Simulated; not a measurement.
How long does CCSD(T) take for Al2H4F2?

Al2H4F2 has 8 atoms, and is taken here as neutral and with spin multiplicity 1. A run at the CCSD(T)/def2-SVP level (84 basis functions) took 7.2 s, on 2 threads of an Intel Xeon Platinum 8259CL (Cascade Lake). Every run below took under ten seconds.

Neighbour distances: Al–Al 2.55 Å, Al–F 1.66 to 1.67 Å, Al–H 1.59 Å. No bond of normal length joins Al2H2F2, H and H, which come within 0.78 Å. Single points, run with an electronic-structure code. Each one ran with 2 threads of an Intel Xeon Platinum 8259CL (Cascade Lake).

Method   Basis                       Energy (hartree)  Correlation energy (hartree)  Wall time  Notes
MP2      def2-TZVPP (202 functions)  −685.94850        −0.68884                      9.3 s      12 frozen orbitals
CCSD(T)  def2-SVP (84 functions)     −685.38952        −0.56464                      7.2 s      12 frozen orbitals

No ratio is drawn from the two times, since the runs differ in settings.

Another geometry was used too. Neighbour distances: Al–Al 2.52 Å, Al–F 1.67 Å, Al–H 1.57 to 1.58 Å. No bond of normal length joins Al2H2F2, H and H, which come within 0.88 Å. Single point, computed with an electronic-structure code. Settings: def2-SVP (84 functions); no search from other starts. r²SCAN-D4 took 2.4 s on 2 threads of an Intel Xeon Platinum 8259CL (Cascade Lake). Result: energy −686.55395 hartree, HOMO–LUMO gap 3.18 eV.

The CCSD(T)/def2-SVP run was launched with:
    dft run input.yaml --threads 2 --pin off --max-ram 5220MiB --events-out events.jsonl --progress --plain --runs-dir runs

Each time is the wall time of a single run on a host shared with other jobs, which makes it rough. The program was a development build of December 2026, and later builds may differ in speed. Unless noted, its times include a search for a lower state from other starts. Results belong to these settings; their convergence is not shown here.
